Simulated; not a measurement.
The cost of calculations on HfNCl

HfNCl has 3 atoms, and is taken here as neutral and with spin multiplicity 1. A run at the CCSDT(Q)/def2-SVP level (64 basis functions) took 74 s, on 1 thread of an Arm Neoverse V1. Every run below took under five minutes.

Neighbour distances: Hf–Cl 2.38 Å, Hf–N 1.72 Å. Single points, run with an electronic-structure code. Settings: def2-SVP (64 functions); core potential. Each run used 1 thread of an Arm Neoverse V1.

Method    Energy (hartree)  Correlation energy (hartree)  Dipole (D)  Wall time  Notes
BLYP      −562.71454        –                             –           17 s       unrestricted
PBE       −562.51849        –                             –           15 s       unrestricted
r²SCAN    −562.70202        –                             6.90        18 s       unrestricted; also forces
HF        −561.18600        –                             –           6.5 s      unrestricted
B3LYP     −562.76535        –                             –           6.0 s      unrestricted
r²SCAN0   −562.63644        –                             –           12 s       unrestricted
ωB97M-V   −562.61515        –                             7.51        32 s       unrestricted; also forces
B2PLYP    −562.37806        –                             –           6.5 s      10 frozen orbitals; unrestricted
MP2       −561.59674        −0.43065                      –           2.2 s      10 frozen orbitals; also forces
RPA@PBE   −561.74889        −0.62076                      –           19 s       10 frozen orbitals; unrestricted
CCSD      −561.57983        −0.41374                      –           46 s       10 frozen orbitals; unrestricted
CCSD(T)   −561.59999        −0.43390                      –           2.2 min    10 frozen orbitals; unrestricted; also forces
CCSDT(Q)  −561.60268        −0.43659                      –           74 s       10 frozen orbitals

No ratio to PBE is drawn for the higher levels, because of different settings or searches for a lower state. Some correlated runs don't start from the lowest Hartree–Fock determinant. ⟨S²⟩ of the unrestricted determinant reaches 1.10, against 0.00 for a pure spin state.

The CCSDT(Q) run was launched with:
    dft run in.yaml --threads 1 --pin off --events-out ev --progress --plain --max-ram 2393MiB

Times are wall-clock times, each measured once on a shared host, where other jobs can slow it. The program was a development build of December 2026, and later builds may differ in speed. Unless noted, its times include a search for a lower state from other starts. The results hold for the settings shown, and need not be converged.
